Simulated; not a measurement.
# How long does RPA@PBE take for Cu2F?

Cu2F has 3 atoms, and is taken here as neutral and with spin multiplicity 4, which need not be its ground state. A run at the RPA@PBE/def2-TZVP level (121 basis functions) needed 3.6 s, on 4 threads of an Arm Neoverse V1, building on an earlier run. Every run below took under ten seconds.

Neighbour distances: Cu–Cu 2.66 Å, Cu–F 1.90 Å. Single points, computed with an electronic-structure code. Settings: def2-TZVP (121 functions); unrestricted; no search from other starts; started from an earlier run. Each run used 4 threads of an Arm Neoverse V1.

| Method | Energy (hartree) | Correlation energy (hartree) | Wall time | Notes |
| --- | --- | --- | --- | --- |
| LDA | −3374.69932 | – | 1.1 s |  |
| PBE-D4 | −3380.28705 | – | 2.3 s |  |
| r²SCAN-D4 | −3380.80240 | – | 5.5 s |  |
| HF | −3377.35281 | – | 2.5 s |  |
| B3LYP-D4 | −3380.95632 | – | 4.4 s |  |
| CAM-B3LYP-D4 | −3381.03019 | – | 5.0 s |  |
| r²SCAN0-D4 | −3380.67041 | – | 7.5 s |  |
| MP2 | −3378.25499 | −0.90218 | 2.7 s | 19 frozen orbitals |
| RPA@PBE | −3378.61241 | −1.45577 | 3.6 s | 19 frozen orbitals |

No ratio to PBE-D4 is drawn for the higher levels, because of a start from an earlier run. ⟨S²⟩ of the unrestricted determinant reaches 4.01, against 3.75 for a pure spin state.

The RPA@PBE run was launched with `dft run in.yaml --threads 4 --pin off --events-out ev --progress --plain --max-ram 3916MiB`.

Each time is the wall time of a single run on a host shared with other jobs, which makes it rough. The program was a development build of December 2026, and later builds may differ in speed. Results belong to these settings; their convergence is not shown here.
